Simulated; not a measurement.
C2H7ClSSi at 11 levels of theory: results, times and hardware

C2H7ClSSi (SMILES CS[SiH](C)Cl) has 12 atoms, and is taken here as neutral and with spin multiplicity 1. A run at the CCSD(T)/def2-TZVPP level (286 basis functions) needed 4.3 min, on 4 threads of an Arm Neoverse V1. Every run below took under five minutes.

Neighbour distances include: Si–Cl 2.07 Å, Si–S 2.11 Å, C–S 1.82 Å, Si–C 1.85 Å. Single points, computed with an electronic-structure code. Hardware for each run: 4 threads of an Arm Neoverse V1.

Method        Basis                       Energy (hartree)  Correlation energy (hartree)  HOMO–LUMO gap (eV)  Dipole (D)  Wall time  Notes
LDA           def2-TZVPP (286 functions)  −1223.68299       –                             4.98                –           1.7 s
revPBE-D4     def2-TZVPP (286 functions)  −1228.26089       –                             5.14                –           2.7 s
B97M-V        def2-TZVPP (286 functions)  −1228.18504       –                             5.66                –           14 s
r²SCAN-D4     def2-TZVPP (286 functions)  −1228.34434       –                             5.66                1.07        6.5 s      also forces
CAM-B3LYP-D4  def2-TZVPP (286 functions)  −1228.46371       –                             9.56                –           5.5 s
HSE06-D4      def2-TZVPP (286 functions)  −1227.94558       –                             6.43                –           5.0 s
PBE0-D4       def2-TZVPP (286 functions)  −1227.97311       –                             7.21                –           4.7 s
B2PLYP        def2-TZVPP (286 functions)  −1228.01646       –                             –                   –           7.5 s      17 frozen orbitals
MP2           def2-QZVPP (534 functions)  −1226.88796       −0.91143                      –                   –           31 s       17 frozen orbitals
RPA@PBE       def2-TZVPP (286 functions)  −1227.32003       −1.44040                      –                   –           7.0 s      17 frozen orbitals
CCSD(T)       def2-TZVPP (286 functions)  −1226.88786       −0.94818                      –                   –           4.3 min    17 frozen orbitals

With matching settings and hardware, B2PLYP/def2-TZVPP took about 4.4 times as long as LDA/def2-TZVPP, RPA@PBE/def2-TZVPP about 4.1 times and CCSD(T)/def2-TZVPP about 150 times. No ratio to LDA/def2-TZVPP is drawn for r²SCAN-D4/def2-TZVPP or MP2/def2-QZVPP, since the runs differ in settings.

The CCSD(T)/def2-TZVPP run was launched with:
    dft run in.yaml --threads 4 --pin off --events-out ev --progress --plain --max-ram 10444MiB

Times are wall-clock times, each measured once on a shared host, where other jobs can slow it. The times of the program are those of a development build of December 2026. Unless noted, its times include a search for a lower state from other starts. Results belong to these settings; their convergence is not shown here.
